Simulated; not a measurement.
# The cost of calculations on GeSiHClF

GeSiHClF (SMILES F[Si][Ge][Cl].[H]) has 5 atoms, and is taken here as neutral and with spin multiplicity 2. A run at the r²SCAN-D4/def2-SVP level (87 basis functions) needed 5.1 s, on 1 thread of an Intel Xeon Platinum 8259CL (Cascade Lake).

Neighbour distances: Ge–Cl 2.17 Å, Ge–Si 2.44 Å, Si–F 1.64 Å. No bond of normal length joins GeSiClF and H, which come within 1.99 Å. Single points, run with an electronic-structure code. Settings: unrestricted. Each run used 1 thread of an Intel Xeon Platinum 8259CL (Cascade Lake).

| Method | Basis | Energy (hartree) | Wall time | Notes |
| --- | --- | --- | --- | --- |
| r²SCAN-D4 | def2-SVP (87 functions) | −2926.49027 | 5.1 s | no search from other starts |
| HF | STO-3G (42 functions) | −2890.50605 | 0.93 s |  |

No ratio is drawn from the two times, since the runs differ in settings.

The r²SCAN-D4/def2-SVP run was launched with `dft run input.yaml --threads 1 --pin off --max-ram 2610MiB --events-out events.jsonl --progress --plain --runs-dir runs`.

Each time is the wall time of a single run on a host shared with other jobs, which makes it rough. The program was a development build of December 2026, and later builds may differ in speed. Unless noted, its times include a search for a lower state from other starts. Results belong to these settings; their convergence is not shown here.
